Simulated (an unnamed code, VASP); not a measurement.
# Timings for CaMgF4: PBE, HSE06 and more

The system is a crystal of composition CaMgF4. A run at the HSE06 level (6 atoms, 4×4×4 k mesh) needed 40 s in the unnamed code, on one NVIDIA H100 GPU and 2 threads of an AMD EPYC 7R13 (Zen 3).

Cell: 6 atoms, space group R-3m, edges of 6.243 Å, angles of 34.6°, 11.66 Å³ per atom. Single points with forces, stress and bands on a path, computed with the unnamed code. Settings: no spin polarisation.

| Method | Basis | k mesh | Gap (eV) | Pressure (GPa) | Largest force (eV/Å) | Wall time | Hardware | Notes |
| --- | --- | --- | --- | --- | --- | --- | --- | --- |
| PBE | PAW, 420 eV | 8×8×8 | 6.58 | 4.1 | 0.034 | 4.2 s | 2 threads, AMD EPYC 7R13 (Zen 3) | also fields on a grid |
| r²SCAN | PAW, 500 eV | 8×8×8 | 7.33 | 0.0 | 0.003 | 6.5 s | 2 threads, AMD EPYC 7R13 (Zen 3) |  |
| HSE06 | PAW, 420 eV | 4×4×4 | 8.70 | 1.2 | 0.025 | 40 s | 1 × NVIDIA H100 + 2 threads, AMD EPYC 7R13 (Zen 3) |  |
| PBE0 | PAW, 420 eV | 4×4×4 | 9.47 | 1.0 | 0.020 | 60 s | 1 × NVIDIA H100 + 2 threads, AMD EPYC 7R13 (Zen 3) | also fields on a grid |

No ratio to PBE is drawn for r²SCAN, HSE06 or PBE0, since the runs differ in hardware or settings.

Starting cell: 6 atoms, space group R-3m, edges of 6.324 Å, angles of 34.7°, 12.17 Å³ per atom. Relaxations of cell and atoms, computed with VASP 6.6.1. Settings: an 8×8×8 k mesh; no spin polarisation.

| Method | Basis | Relaxed volume (Å³/atom) | Gap (eV) | Hardware |
| --- | --- | --- | --- | --- |
| PBEsol | PAW (Ca_sv, F, Mg), 600 eV | 11.61 | 6.40 | 1 MPI rank, Intel Xeon (Emerald Rapids) |
| r²SCAN | PAW (Ca_sv, F, Mg), 660 eV | 11.63 | 7.30 | 1 MPI rank, Intel Xeon |

r²SCAN includes a first relaxation with PBE.

Each step of the r²SCAN (VASP) run was launched with `mpirun -np 1 vasp_std > vasp.out`.

Each time is the wall time of a single run on a shared host, where other jobs can slow it. Other jobs may have used the GPU too. The unnamed code was a development build of December 2026, and later builds may differ in speed. Gaps are read on the k mesh, which can miss the band edges. Results belong to these settings; their convergence is not shown here.
